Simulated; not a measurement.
# How long does CCSD(T) take for CH6AlLiOSi?

CH6AlLiOSi (SMILES [Li][O][Al]([CH3])[SiH3]) has 11 atoms, and is taken here as neutral and with spin multiplicity 1. A run at the CCSD(T)/def2-SVP level (103 basis functions) finished in 4.5 s, on 2 threads of an Intel Xeon Platinum 8375C (Ice Lake). Every run below took under ten seconds.

Neighbour distances include: Al–Si 2.48 Å, Al–O 1.69 Å, Al–C 1.98 Å, Li–O 1.64 Å. Single points, computed with an electronic-structure code. Hardware for each run: 2 threads of an Intel Xeon Platinum 8375C (Ice Lake).
- PBE0 (def2-TZVPD, 234 functions; also forces): 6.3 s; energy −656.15352 hartree, HOMO–LUMO gap 4.88 eV, dipole 7.17 D
- MP2 (def2-TZVPP, 249 functions; 12 frozen orbitals): 4.2 s; energy −655.35627 hartree, correlation energy −0.67200 hartree
- CCSD(T) (def2-SVP, 103 functions; 12 frozen orbitals): 4.5 s; energy −654.92844 hartree, correlation energy −0.57385 hartree

No ratio to PBE0/def2-TZVPD is drawn for MP2/def2-TZVPP or CCSD(T)/def2-SVP, since the runs differ in settings.

Another geometry was used too. Neighbour distances include: Al–Si 2.43 Å, Al–O 1.65 Å, Al–C 2.02 Å, Li–O 1.59 Å. Single point, run with an electronic-structure code. Settings: def2-SVP (103 functions); no search from other starts. r²SCAN-D4 took 1.5 s on 2 threads of an Intel Xeon Platinum 8375C (Ice Lake). Result: energy −656.09160 hartree.

The CCSD(T)/def2-SVP run was launched with `dft run input.yaml --threads 2 --pin off --max-ram 4350MiB --events-out events.jsonl --progress --plain --runs-dir runs`.

Times are wall-clock times, each measured once on a shared host, where other jobs can slow it. The program was a development build of December 2026, and later builds may differ in speed. Unless noted, its times include a search for a lower state from other starts. The results hold for the settings shown, and need not be converged.
